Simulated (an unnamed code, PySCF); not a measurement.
Timings for C4H8F2: LDA, CCSD(T) and more

C4H8F2 (SMILES CC(CF)CF) has 14 atoms, and is taken here as neutral and with spin multiplicity 1. A run at the CCSD(T)/def2-TZVPP level (298 basis functions) finished in 20 min in the unnamed code, on 4 threads of an Arm Neoverse V1.

Neighbour distances: C–F 1.39 Å, C–C 1.51 to 1.52 Å, C–H 1.09 to 1.10 Å. Single points, run with the unnamed code. Each run used 4 threads of an Arm Neoverse V1.

Method      Basis                       Energy (hartree)  Correlation energy (hartree)  HOMO–LUMO gap (eV)  Dipole (D)  Wall time  Notes
LDA         def2-TZVPP (298 functions)  −354.31575        –                             7.79                –           1.8 s
revPBE-D4   def2-TZVPP (298 functions)  −356.98151        –                             7.85                –           2.7 s
B97M-V      def2-TZVPP (298 functions)  −357.00296        –                             8.51                –           13 s
r²SCAN-D4   def2-TZVPP (298 functions)  −356.89256        –                             8.89                2.09        6.5 s      also forces
HSE06-D4    def2-TZVPP (298 functions)  −356.67680        –                             9.49                –           4.5 s
PBE0-D4     def2-TZVPP (298 functions)  −356.69527        –                             10.27               –           4.1 s
r²SCANh-D4  def2-TZVPP (298 functions)  −356.87667        –                             9.75                –           7.0 s
B2PLYP      def2-TZVPP (298 functions)  −356.81509        –                             –                   –           8.0 s      6 frozen orbitals
MP2         def2-QZVPP (582 functions)  −356.44932        −1.28237                      –                   –           44 s       6 frozen orbitals
RPA@PBE     def2-TZVPP (298 functions)  −356.98842        −1.90217                      –                   –           8.5 s      6 frozen orbitals
CCSD(T)     def2-TZVPP (298 functions)  −356.42725        −1.27616                      –                   –           20 min     6 frozen orbitals

On like hardware and at like settings, B2PLYP/def2-TZVPP took about 4.4 times as long as LDA/def2-TZVPP, RPA@PBE/def2-TZVPP about 4.7 times and CCSD(T)/def2-TZVPP about 650 times. No ratio to LDA/def2-TZVPP is drawn for r²SCAN-D4/def2-TZVPP or MP2/def2-QZVPP, since the runs differ in settings.

Another geometry was used too. Neighbour distances: C–F 1.37 Å, C–C 1.53 Å, C–H 1.09 Å. NMR calculations, computed with PySCF 2.14.0 (with in-house routines). Settings: density fitting. Hardware for each run: 1 thread of an Arm Neoverse V2.

Method  Basis                     Mean C shielding (ppm)  Mean H shielding (ppm)  HOMO–LUMO gap (eV)  Notes
KT2     cc-pVDZ (124 functions)   142.8                   28.67                   8.27                continuum solvent, dichloromethane
PBE0    pcSseg-1 (142 functions)  130.9                   28.73                   10.44               also field gradients

The CCSD(T)/def2-TZVPP run was launched with:
    dft run in.yaml --threads 4 --pin off --events-out ev --progress --plain --max-ram 11315MiB

Times are wall-clock times, each measured once on a host shared with other jobs, which makes it rough. The unnamed code was a development build of December 2026, and later builds may differ in speed. Unless noted, its times include a search for a lower state from other starts. The results hold for the settings shown, and need not be converged.
